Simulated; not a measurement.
The cost of calculations on W16S33F6

The system is a slab of composition W16S33F6. A run at the HSE06-D3(BJ) level (55 atoms, 1×1×1 k mesh) finished in 3.1 min, on 8 threads of an Intel Xeon at 2.7 GHz.

Cell: 55 atoms, edges of 12.612, 12.612 and 18.640 Å, angles of 90°, 90° and 120°. Single points, computed with an electronic-structure code. Settings: a 1×1×1 k mesh; no spin polarisation. Hardware for each run: 8 threads of an Intel Xeon at 2.7 GHz.

Method         Basis        Gap (eV)  Largest force (eV/Å)  Wall time  Notes
PBE            PAW, 420 eV  2.16      0.103                 17 s       also forces
revPBE-D3(BJ)  PAW, 420 eV  2.21      0.254                 18 s       also forces
r²SCAN         PAW, 500 eV  2.55      0.773                 70 s       also forces
HSE06-D3(BJ)   PAW, 420 eV  3.06      –                     3.1 min

No ratio to PBE is drawn for r²SCAN or HSE06-D3(BJ), since the runs differ in settings. From PBE to HSE06-D3(BJ) the gap goes from 2.16 to 3.06 eV.

The HSE06-D3(BJ) run was launched with:
    dft run input.yaml --threads 8 --pin off --max-ram 15360MiB --backend cpu --events-out ev --progress --plain --runs-dir out

Each time is the wall time of a single run on a shared host, where other jobs can slow it. The program was a development build of December 2026, and later builds may differ in speed. Gaps lie between the cell's highest filled and lowest empty level on the k mesh. Results belong to these settings; their convergence is not shown here.
